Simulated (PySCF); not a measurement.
# The cost of calculations on C6H9FO2

C6H9FO2 (SMILES CC1OCCC(=O)C1F) has 18 atoms, and is taken here as neutral and with spin multiplicity 1. An NMR calculation at the PBE0/pcSseg-1 level (198 basis functions) needed 58 s in PySCF, on 1 thread of an Arm Neoverse N1. Every run below took under five minutes.

Neighbour distances: C–F 1.38 Å, C–O 1.21 to 1.41 Å, C–C 1.50 to 1.54 Å, C–H 1.10 to 1.11 Å. NMR calculations, computed with PySCF 2.14.0 (with in-house routines). Settings: pcSseg-1 (198 functions); density fitting. Each run used 1 thread of an Arm Neoverse N1.
- PBE0 (continuum solvent, dichloromethane): 58 s; mean C shielding 97.4 ppm, mean H shielding 28.45 ppm, HOMO–LUMO gap 6.49 eV
- ωB97X-D: 72 s; mean C shielding 98.4 ppm, mean H shielding 28.74 ppm, HOMO–LUMO gap 10.24 eV

No ratio is drawn from the two times, since the runs differ in settings.

Each time is the wall time of a single run on a host shared with other jobs, which makes it rough. Results belong to these settings; their convergence is not shown here.
